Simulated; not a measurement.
# NaSiSF: results and run times by method

NaSiSF (SMILES F[Si]1=[S+][Na-]1) has 4 atoms, and is taken here as neutral and with spin multiplicity 3, which need not be its ground state. A run at the r²SCAN-D4/def2-SVP level (65 basis functions) finished in 2.4 s, on 2 threads of an Arm Neoverse V1. Every run below took under ten seconds.

Neighbour distances: Si–S 2.08 Å, Na–S 2.98 Å, Na–Si 2.83 Å, Si–F 1.65 Å. Single points, computed with an electronic-structure code. Settings: unrestricted. Hardware for each run: 2 threads of an Arm Neoverse V1.

| Method | Basis | Energy (hartree) | Wall time | Notes |
| --- | --- | --- | --- | --- |
| r²SCAN-D4 | def2-SVP (65 functions) | −949.38128 | 2.4 s | no search from other starts |
| HF | STO-3G (32 functions) | −936.58432 | 0.42 s |  |

No ratio is drawn from the two times, since the runs differ in settings.

The r²SCAN-D4/def2-SVP run was launched with `dft run input.yaml --threads 2 --pin off --max-ram 4350MiB --events-out events.jsonl --progress --plain --runs-dir runs`.

Times are wall-clock times, each measured once on a shared host, where other jobs can slow it. The program was a development build of December 2026, and later builds may differ in speed. Unless noted, its times include a search for a lower state from other starts. The results hold for the settings shown, and need not be converged.
